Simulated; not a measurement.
# The cost of calculations on C2H11NOSi

C2H11NOSi has 16 atoms, and is taken here as neutral and with spin multiplicity 1. A geometry optimisation at the B3LYP-D4/6-31G* level (101 basis functions) needed 50 s, on 2 threads of an Arm Neoverse V2. Every run below took under five minutes.

Neighbour distances at the start include: Si–O 1.65 Å, Si–C 1.88 Å, C–N 1.47 Å, Si–H 1.49 to 1.50 Å. No bond of normal length joins CH6OSi and CH5N, which come within 1.75 Å. Geometry optimisation, computed with an electronic-structure code. Settings: 6-31G* (101 functions). B3LYP-D4 took 50 s on 2 threads of an Arm Neoverse V2. Result: energy −502.35914 hartree, dipole 4.49 D.

Neighbour distances at the start include: Si–O 1.74 Å, Si–C 1.87 Å, C–N 1.46 Å, Si–H 1.49 to 1.51 Å. No bond of normal length joins CH6OSi and CH5N, which come within 2.27 Å. Geometry optimisation, computed with an electronic-structure code. Settings: cc-pVDZ (129 functions). r²SCAN took 2.5 min on 4 threads of an Arm Neoverse N1. Result: energy −502.18427 hartree, dipole 1.24 D.

The B3LYP-D4/6-31G* run was launched with `dft run input.yaml --threads 2 --pin off --max-ram 3072MiB --backend cpu --events-out ev --progress --plain --runs-dir out`.

Times are wall-clock times, each measured once on a shared host, where other jobs can slow it. The program was a development build of December 2026, and later builds may differ in speed. Unless noted, its times include a search for a lower state from other starts. Results belong to these settings; their convergence is not shown here.
